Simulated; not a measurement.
# How long does r²SCAN take for Si2H2OF2?

Si2H2OF2 (SMILES O[Si][SiH](F)F) has 7 atoms, and is taken here as neutral and with spin multiplicity 1. A run at the r²SCAN-D4/def2-SVP level (88 basis functions) finished in 2.5 s, on 1 thread of an AMD EPYC 7R43 (Zen 3). Every run below took under ten seconds.

Neighbour distances include: Si–Si 2.28 Å, Si–F 1.62 Å, Si–O 1.62 Å, Si–H 1.47 Å. Single points, computed with an electronic-structure code. Each run used 1 thread of an AMD EPYC 7R43 (Zen 3).

| Method | Basis | Energy (hartree) | HOMO–LUMO gap (eV) | Wall time | Notes |
| --- | --- | --- | --- | --- | --- |
| r²SCAN-D4 | def2-SVP (88 functions) | −854.60716 | 2.15 | 2.5 s | no search from other starts |
| HF | STO-3G (35 functions) | −842.26304 | – | 0.26 s |  |

No ratio is drawn from the two times, since the runs differ in settings.

The r²SCAN-D4/def2-SVP run was launched with `dft run input.yaml --threads 1 --pin off --max-ram 2610MiB --events-out events.jsonl --progress --plain --runs-dir runs`.

Each time is the wall time of a single run on a shared host, where other jobs can slow it. The times of the program are those of a development build of December 2026. Unless noted, its times include a search for a lower state from other starts. Results belong to these settings; their convergence is not shown here.
